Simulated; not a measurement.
# How long does CCSD(T) take for C5H5NOS?

C5H5NOS (SMILES C=C1CC(=O)NC1=S) has 13 atoms, and is taken here as neutral and with spin multiplicity 1. A run at the CCSD(T)/def2-SVP level (141 basis functions) finished in 62 s, on 2 threads of an Arm Neoverse V1. Every run below took under five minutes.

Neighbour distances include: C–S 1.64 Å, C–O 1.20 Å, C–N 1.38 to 1.40 Å, C–C 1.34 to 1.52 Å. Single points, run with an electronic-structure code. Hardware for each run: 2 threads of an Arm Neoverse V1.
- MP2 (def2-TZVPP, 329 functions; 12 frozen orbitals): 19 s; energy −720.61118 hartree, correlation energy −1.38016 hartree
- CCSD(T) (def2-SVP, 141 functions; 12 frozen orbitals): 62 s; energy −719.93697 hartree, correlation energy −1.20853 hartree

No cost ratio is given, since the runs differ in settings.

Another geometry was used too. Neighbour distances include: C–S 1.63 Å, C–O 1.20 Å, C–N 1.37 to 1.38 Å, C–C 1.33 to 1.52 Å. Single point, computed with an electronic-structure code. Settings: def2-SVP (141 functions); no search from other starts. r²SCAN-D4 took 3.9 s on 2 threads of an Arm Neoverse V1. Result: energy −721.15058 hartree, HOMO–LUMO gap 2.43 eV.

The CCSD(T)/def2-SVP run was launched with `dft run input.yaml --threads 2 --pin off --max-ram 5220MiB --events-out events.jsonl --progress --plain --runs-dir runs`.

Times are wall-clock times, each measured once on a host shared with other jobs, which makes it rough. The times of the program are those of a development build of December 2026. Unless noted, its times include a search for a lower state from other starts. Results belong to these settings; their convergence is not shown here.
